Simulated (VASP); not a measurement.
Ge5H3: results and run times by method

The system is a slab of composition Ge5H3. A run at the r²SCAN level (8 atoms, 7×7×1 k mesh) finished in 46 min in VASP, with 1 MPI rank on an AMD EPYC (Zen 5).

Cell: 8 atoms, edges of 4.112, 4.112 and 25.727 Å, angles of 90°. Single point with forces and stress, computed with VASP 6.6.1. Settings: plane waves to 410 eV with PAW (Ge_d, H); a 7×7×1 k mesh; no spin polarisation. RPBE took 5.3 min with 1 MPI rank on an AMD EPYC (Zen 5). Result: no gap, largest force 0.524 eV/Å.

The forces show that the atoms are well away from equilibrium.

Another structure of this composition: 8 atoms, edges of 4.013, 4.013 and 25.587 Å, angles of 90°. Single point with forces, stress and populations, run with VASP 6.6.1. Settings: plane waves to 450 eV with PAW (Ge_d, H); a 7×7×1 k mesh; spin-polarised. r²SCAN took 46 min with 1 MPI rank on an AMD EPYC (Zen 5). Result: no gap, largest force 0.779 eV/Å, net moment 0.06 μB.

The forces show that the atoms are well away from equilibrium. The time of r²SCAN includes a first step with PBE, which took 13 min.

Each step of the r²SCAN run was launched with:
    mpirun -np 1 vasp_std > vasp.out

Times are wall-clock times, each measured once on a host shared with other jobs, which makes it rough. Results belong to these settings; their convergence is not shown here.
